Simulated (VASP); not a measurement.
# What PBE and r²SCAN cost for PHTeO5

The system is a periodic cell of composition PHTeO5. A run at the r²SCAN level (16 atoms, 4×4×3 k mesh) needed 19 min in VASP, with 1 MPI rank on an Intel Xeon Platinum 8488C (Sapphire Rapids).

Cell: 16 atoms, space group P-1, edges of 5.422, 5.486 and 7.812 Å, angles of 109.6°, 104.6° and 96.3°, 12.94 Å³ per atom. Single points with forces, stress and field gradients, run with VASP 6.6.1. Settings: a 4×4×3 k mesh; no spin polarisation.
- PBE (plane waves to 520 eV with PAW (H, O, P, Te)): 6.6 min with 1 MPI rank on an AMD EPYC 7R13 (Zen 3); gap 1.95 eV, pressure 0.2 GPa, largest force 0.196 eV/Å
- r²SCAN (plane waves to 580 eV with PAW (H, O, P, Te)): 19 min with 1 MPI rank on an Intel Xeon Platinum 8488C (Sapphire Rapids); gap 2.17 eV, pressure −4.9 GPa, largest force 0.679 eV/Å

No cost ratio is given, since the runs differ in hardware and settings. The time of r²SCAN includes a first step with PBE, which took 5.2 min. A busy host probably lengthened the run of PBE.

Each step of the r²SCAN run was launched with `mpirun -np 1 vasp_std > vasp.out`.

Times are wall-clock times, each measured once on a host shared with other jobs, which makes it rough. Gaps are read on the k mesh, which can miss the band edges. The results hold for the settings shown, and need not be converged.
